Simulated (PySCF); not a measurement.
C4H14NOSi at 2 levels of theory: results, times and hardware

C4H14NOSi (SMILES C[Si](C)(C)OC[NH3+]) has 21 atoms, and is taken here with a charge of +1 and with spin multiplicity 1. An NMR calculation at the CAM-B3LYP/pcSseg-1 level (196 basis functions) took 34 s in PySCF, on 1 thread of an Arm Neoverse V2.

Neighbour distances include: Si–O 1.71 Å, Si–C 1.88 to 1.92 Å, C–O 1.34 Å, C–N 1.54 Å. NMR calculations, run with PySCF 2.14.0 (with in-house routines). Settings: density fitting. Each run used 1 thread of an Arm Neoverse V2.

Method     Basis                     Mean C shielding (ppm)  Mean H shielding (ppm)  HOMO–LUMO gap (eV)  Wall time  Notes
CAM-B3LYP  pcSseg-1 (196 functions)  165.7                   29.49                   11.39               34 s       continuum solvent, acetone
X3LYP      pcseg-1 (172 functions)   172.2                   29.66                   7.35                21 s       also field gradients

No ratio is drawn from the two times, since the runs differ in settings.

Times are wall-clock times, each measured once on a host shared with other jobs, which makes it rough. The results hold for the settings shown, and need not be converged.
